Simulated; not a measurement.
# LiPd2Ge at 2 levels of theory: results, times and hardware

The system is a crystal of composition LiPd2Ge. A relaxation of cell and atoms at the r²SCAN level (4 atoms, 14×14×14 k mesh) finished in 57 s, on 1 thread of an Intel Xeon Platinum 8488C (Sapphire Rapids). Every run below took under a minute.

Starting cell: 4 atoms, space group Fm-3m, edges of 4.296 Å, angles of 60°, 14.01 Å³ per atom. Relaxations of cell and atoms, computed with an electronic-structure code. Settings: a 14×14×14 k mesh; no spin polarisation.

| Method | Basis | Relaxed volume (Å³/atom) | Gap (eV) | Wall time | Hardware |
| --- | --- | --- | --- | --- | --- |
| PBE | PAW, 420 eV | 14.06 | none | 29 s | 1 thread, Arm Neoverse V1 |
| r²SCAN | PAW, 500 eV | 13.68 | none | 57 s | 1 thread, Intel Xeon Platinum 8488C (Sapphire Rapids) |

No ratio is drawn from the two times, since the runs differ in hardware and settings.

The r²SCAN run was launched with `dft run input.yaml --threads 1 --pin off --max-ram 2560MiB --backend cpu --events-out ev --progress --plain --runs-dir out`.

Times are wall-clock times, each measured once on a shared host, where other jobs can slow it. The times of the program are those of a development build of December 2026. Results belong to these settings; their convergence is not shown here.
